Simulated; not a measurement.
# GaBH2ClF: results and run times by method

GaBH2ClF has 6 atoms, and is taken here as neutral and with spin multiplicity 1. A run at the r²SCAN-D4/def2-SVP level (88 basis functions) needed 1.1 s, on 2 threads of an Intel Xeon 6975P-C (Granite Rapids). Every run below took under ten seconds.

Neighbour distances: Ga–Cl 2.69 Å, Ga–F 1.83 Å, B–Cl 1.68 Å, B–H 1.17 Å. Single points, run with an electronic-structure code. Each run used 2 threads of an Intel Xeon 6975P-C (Granite Rapids).

| Method | Basis | Energy (hartree) | HOMO–LUMO gap (eV) | Wall time | Notes |
| --- | --- | --- | --- | --- | --- |
| r²SCAN-D4 | def2-SVP (88 functions) | −2510.41004 | 3.78 | 1.1 s | no search from other starts |
| HF | STO-3G (39 functions) | −2478.97946 | – | 0.48 s |  |

No cost ratio is given, since the runs differ in settings.

The r²SCAN-D4/def2-SVP run was launched with `dft run input.yaml --threads 2 --pin off --max-ram 4350MiB --events-out events.jsonl --progress --plain --runs-dir runs`.

Each time is the wall time of a single run on a host shared with other jobs, which makes it rough. The times of the program are those of a development build of December 2026. Unless noted, its times include a search for a lower state from other starts. The results hold for the settings shown, and need not be converged.
